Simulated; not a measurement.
SmCl2: results and run times by method

The system is a crystal of composition SmCl2. A run at the r²SCAN level (3 atoms, 10×10×6 k mesh) finished in 93 s, on 2 threads of an Arm Neoverse V1. Every run below took under five minutes.

Cell: 3 atoms, space group P-3m1, edges of 4.376, 4.376 and 6.671 Å, angles of 90°, 90° and 120°, 36.88 Å³ per atom. Single points with forces and stress, run with an electronic-structure code. Settings: a 10×10×6 k mesh. Each one ran with 2 threads of an Arm Neoverse V1.

Method  Basis        Gap (eV)  Pressure (GPa)  Largest force (eV/Å)  Net moment (μB)  Wall time  Notes
PBE     PAW, 420 eV  none      −1.7            0.142                 –                12 s       no spin polarisation
r²SCAN  PAW, 500 eV  0.70      −0.2            –                     6.00             93 s       spin-polarised; also populations and fields on a grid

No ratio is drawn from the two times, since the runs differ in settings.

The r²SCAN run was launched with:
    dft run input.yaml --threads 2 --pin off --max-ram 2662MiB --backend cpu --events-out ev --progress --plain --runs-dir out

Times are wall-clock times, each measured once on a host shared with other jobs, which makes it rough. The times of the program are those of a development build of December 2026. With spin, its times can include a search for a lower state. Gaps are read on the k mesh, which can miss the band edges. Some runs may not have reached the lowest state. The results hold for the settings shown, and need not be converged.
